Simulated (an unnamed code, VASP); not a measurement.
# How long does r²SCAN take for SbSeBr?

The system is a crystal of composition SbSeBr. A relaxation of cell and atoms at the r²SCAN+rVV10 level (6 atoms, 6×6×4 k mesh) took 5.4 min in the unnamed code, on 2 threads of an Intel Xeon at 2.5 GHz (Skylake/Cascade Lake).

Starting cell: 6 atoms, space group P4/nmm, edges of 4.345, 4.345 and 7.776 Å, angles of 90°, 24.47 Å³ per atom. Relaxation of cell and atoms, computed with the unnamed code. Settings: plane waves to 500 eV with PAW; a 6×6×4 k mesh; no spin polarisation. r²SCAN+rVV10 took 5.4 min on 2 threads of an Intel Xeon at 2.5 GHz (Skylake/Cascade Lake). Result: relaxed volume 25.38 Å³/atom, gap 0.11 eV.

The cell is the same as at the start above. Single point with forces and stress, computed with VASP 6.6.1. Settings: plane waves to 500 eV with PAW (Br, Sb, Se); a 4×4×4 k mesh; no spin polarisation; PBEsol. Result: no gap, pressure −0.1 GPa, largest force 0.025 eV/Å.

The r²SCAN+rVV10 run was launched with `dft run input.yaml --threads 2 --pin off --max-ram 2211MiB --backend cpu --events-out ev --progress --plain --runs-dir out`.

Times are wall-clock times, each measured once on a shared host, where other jobs can slow it. The times of the unnamed code are those of a development build of December 2026. Gaps are read on the k mesh, which can miss the band edges. The results hold for the settings shown, and need not be converged.
